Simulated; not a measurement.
# What PBE and CCSD(T) cost for Se2

Se2 has 2 atoms, and is taken here as neutral and with spin multiplicity 5, which need not be its ground state. A run at the CCSD(T)/def2-QZVPP level (178 basis functions) needed 34 s, on 1 thread of an AMD EPYC 9R45 (Zen 5). Every run below took under a minute.

Neighbour distances: Se–Se 2.52 Å. Single points, computed with an electronic-structure code. Settings: aug-cc-pVDZ (72 functions); unrestricted. Each run used 1 thread of an Intel Xeon Platinum 8581C (Emerald Rapids).

| Method | Energy (hartree) | Correlation energy (hartree) | Wall time | Notes |
| --- | --- | --- | --- | --- |
| PBE | −4802.22431 | – | 1.9 s |  |
| B97M-V | −4802.05600 | – | 7.5 s |  |
| r²SCAN | −4802.91891 | – | 4.6 s | also forces |
| HF | −4799.56161 | – | 8.0 s |  |
| B3LYP | −4803.01149 | – | 3.4 s |  |
| HSE06 | −4802.38068 | – | 3.9 s |  |
| ωB97M-V | −4802.66799 | – | 10 s | also forces |
| B2PLYP | −4802.09405 | – | 5.5 s | 28 frozen orbitals |
| RPA@PBE | −4799.87584 | −0.34157 | 2.9 s | 28 frozen orbitals |

No ratio to PBE is drawn for the higher levels, because of different settings or searches for a lower state.

Another geometry was used too. Neighbour distances: Se–Se 2.16 Å. Single points, computed with an electronic-structure code. Settings: def2-QZVPP (178 functions). Hardware for each run: 1 thread of an AMD EPYC 9R45 (Zen 5).

| Method | Energy (hartree) | Correlation energy (hartree) | Wall time | Notes |
| --- | --- | --- | --- | --- |
| PBE | −4802.31348 | – | 4.4 s | unrestricted |
| CCSD(T) | −4799.94487 | −0.31626 | 34 s | 28 frozen orbitals; restricted open-shell |

No cost ratio is given, since the runs differ in settings.

The CCSD(T)/def2-QZVPP run was launched with `dft run in.yaml --threads 1 --pin off --events-out ev --progress --plain --max-ram 2393MiB`.

Times are wall-clock times, each measured once on a host shared with other jobs, which makes it rough. The times of the program are those of a development build of December 2026. Unless noted, its times include a search for a lower state from other starts. The results hold for the settings shown, and need not be converged.
